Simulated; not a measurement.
What PBE and CCSDTQ cost for Ga2H2

Ga2H2 has 4 atoms, and is taken here as neutral and with spin multiplicity 1. A run at the CCSDTQ/cc-pVDZ level (64 basis functions) took 9.5 s, on one NVIDIA H100 GPU and 2 threads of an AMD EPYC 7R13 (Zen 3). Every run below took under a minute.

Neighbour distances: Ga–Ga 2.48 Å, Ga–H 1.56 Å. Single points, run with an electronic-structure code.

Method    Basis                    Energy (hartree)  Correlation energy (hartree)  Wall time  Hardware                                            Notes
PBE       cc-pVTZ (114 functions)  −3850.33645       –                             17 s       1 thread, AMD EPYC 7R13 (Zen 3)                     unrestricted
r²SCAN    cc-pVTZ (114 functions)  −3850.89976       –                             52 s       1 thread, AMD EPYC 7R13 (Zen 3)                     unrestricted
HF        cc-pVTZ (114 functions)  −3847.69644       –                             18 s       1 thread, AMD EPYC 7R13 (Zen 3)                     unrestricted
B3LYP     cc-pVTZ (114 functions)  −3851.03413       –                             20 s       1 thread, AMD EPYC 7R13 (Zen 3)                     unrestricted
PBE0      cc-pVTZ (114 functions)  −3850.41745       –                             15 s       1 thread, AMD EPYC 7R13 (Zen 3)                     unrestricted
ωB97M-V   cc-pVTZ (114 functions)  −3850.71257       –                             41 s       1 thread, AMD EPYC 7R13 (Zen 3)                     unrestricted
B2PLYP    cc-pVTZ (114 functions)  −3850.09286       –                             25 s       1 thread, AMD EPYC 7R13 (Zen 3)                     28 frozen orbitals; unrestricted
RPA@PBE   cc-pVTZ (114 functions)  −3847.92793       −0.28047                      21 s       1 thread, AMD EPYC 7R13 (Zen 3)                     28 frozen orbitals; unrestricted
CCSD(T)   cc-pVTZ (114 functions)  −3847.84882       −0.15238                      16 s       1 × NVIDIA H100 + 2 threads, AMD EPYC 7R13 (Zen 3)  28 frozen orbitals; unrestricted
CCSDT(Q)  cc-pVTZ (114 functions)  −3847.85078       −0.16537                      8.5 s      1 × NVIDIA H100 + 2 threads, AMD EPYC 7R13 (Zen 3)  28 frozen orbitals
CCSDTQ    cc-pVDZ (64 functions)   −3847.68786       −0.14459                      9.5 s      1 × NVIDIA H100 + 2 threads, AMD EPYC 7R13 (Zen 3)  28 frozen orbitals

No ratio to PBE/cc-pVTZ is drawn for the higher levels, because of different hardware or settings or searches for a lower state. ⟨S²⟩ of the unrestricted determinant reaches 0.80, against 0.00 for a pure spin state. The T1 diagnostic reaches 0.097, so coupled cluster is less dependable here than usual.

The CCSDTQ/cc-pVDZ run was launched with:
    dft run in.yaml --threads 2 --pin off --events-out ev --progress --plain --max-ram 24576MiB --backend cuda --devices 0, --max-vram 18GiB

Times are wall-clock times, each measured once on a host shared with other jobs, which makes it rough. Other jobs may have used the GPU too. The times of the program are those of a development build of December 2026. Unless noted, its times include a search for a lower state from other starts. The results hold for the settings shown, and need not be converged.
